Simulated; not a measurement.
# Timings for Be16Se3S13: PBEsol and HSE06

The system is a periodic cell of composition Be16Se3S13. A run at the HSE06 level (64 atoms, 1×1×1 shifted k mesh) finished in 15 s, on one NVIDIA GB300 GPU and 8 threads of an Arm Neoverse V2. Every run below took under a minute.

Cell: 64 atoms, space group P1, edges of 9.785 Å, angles of 90°, 14.64 Å³ per atom. Single point with forces, populations and analysis of states, run with an electronic-structure code. Settings: plane waves to 420 eV with PAW; a 1×1×1 shifted k mesh; no spin polarisation; symmetry off. HSE06 took 15 s on one NVIDIA GB300 GPU and 8 threads of an Arm Neoverse V2. Result: largest force 0.026 eV/Å.

At one k point in this cell, the results of HSE06 may be off.

Starting cell: 64 atoms, space group P1, edges of 9.787 Å, angles of 90°, 14.65 Å³ per atom. Relaxation of the atoms and part of the cell, computed with an electronic-structure code. Further output: populations. Settings: plane waves to 420 eV with PAW; a 1×1×1 shifted k mesh; no spin polarisation; symmetry off. PBEsol took 5.2 s on one NVIDIA GB300 GPU and 8 threads of an Arm Neoverse V2. Result: relaxed volume 14.64 Å³/atom, gap 3.55 eV.

The HSE06 run was launched with `dft run in.yaml --threads 8 --pin off --max-ram 118750MiB --runs-dir r --events-out ev --progress --plain --backend cuda --devices 0,`.

Each time is the wall time of a single run on a shared host, where other jobs can slow it. Other jobs may have used the GPU too. The times of the program are those of a development build of December 2026. Gaps are read on the k mesh, which can miss the band edges. Results belong to these settings; their convergence is not shown here.
